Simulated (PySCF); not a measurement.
# How long does CAM-B3LYP take for C6H14B2La?

C6H14B2La has 23 atoms, and is taken here with a charge of +1 and with spin multiplicity 1. A run at the CAM-B3LYP level (215 basis functions) needed 24 s in PySCF, on 4 threads of an Arm Neoverse V2, building on an earlier run. Every run below took under a minute.

Neighbour distances include: La–C 3.17 to 3.18 Å, La–B 2.57 Å, C–C 1.41 Å, La–H 2.33 to 2.39 Å. Single points with forces, computed with PySCF 2.14.0. Settings: La lcecp-1-SVP with ECP46, C def2-SVP, H def2-SVP, B def2-SVP (215 functions); density fitting; started from an earlier run. Each run used 4 threads of an Arm Neoverse V2.

| Method | Energy (hartree) | HOMO–LUMO gap (eV) | Wall time |
| --- | --- | --- | --- |
| revPBE | −317.92542 | 3.89 | 18 s |
| TPSS | −318.07425 | 4.19 | 28 s |
| CAM-B3LYP | −317.73720 | 8.18 | 24 s |
| ωB97X | −317.89241 | 10.16 | 25 s |

No ratio to revPBE is drawn for TPSS, CAM-B3LYP or ωB97X, because of a start from an earlier run.

The CAM-B3LYP run was launched with `OMP_NUM_THREADS=4 python run.py`.

Times are wall-clock times, each measured once on a shared host, where other jobs can slow it. Results belong to these settings; their convergence is not shown here.
